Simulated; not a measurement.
ZnAlSiH3O at 2 levels of theory: results, times and hardware

ZnAlSiH3O has 7 atoms, and is taken here as neutral and with spin multiplicity 1. A run at the r²SCAN-D4/def2-SVP level (96 basis functions) needed 1.9 s, on 1 thread of an Intel Xeon 6975P-C (Granite Rapids). Every run below took under ten seconds.

Neighbour distances include: Zn–Si 2.44 Å, Zn–Al 2.84 Å, Si–O 1.54 Å, Al–O 1.80 Å. Single points, computed with an electronic-structure code. Hardware for each run: 1 thread of an Intel Xeon 6975P-C (Granite Rapids).

Method     Basis                    Energy (hartree)  HOMO–LUMO gap (eV)  Wall time  Notes
r²SCAN-D4  def2-SVP (96 functions)  −2387.75907       2.22                1.9 s      no search from other starts
HF         STO-3G (44 functions)    −2357.43043       –                   1.5 s

No cost ratio is given, since the runs differ in settings.

The r²SCAN-D4/def2-SVP run was launched with:
    dft run input.yaml --threads 1 --pin off --max-ram 2610MiB --events-out events.jsonl --progress --plain --runs-dir runs

Times are wall-clock times, each measured once on a shared host, where other jobs can slow it. The program was a development build of December 2026, and later builds may differ in speed. Unless noted, its times include a search for a lower state from other starts. The results hold for the settings shown, and need not be converged.
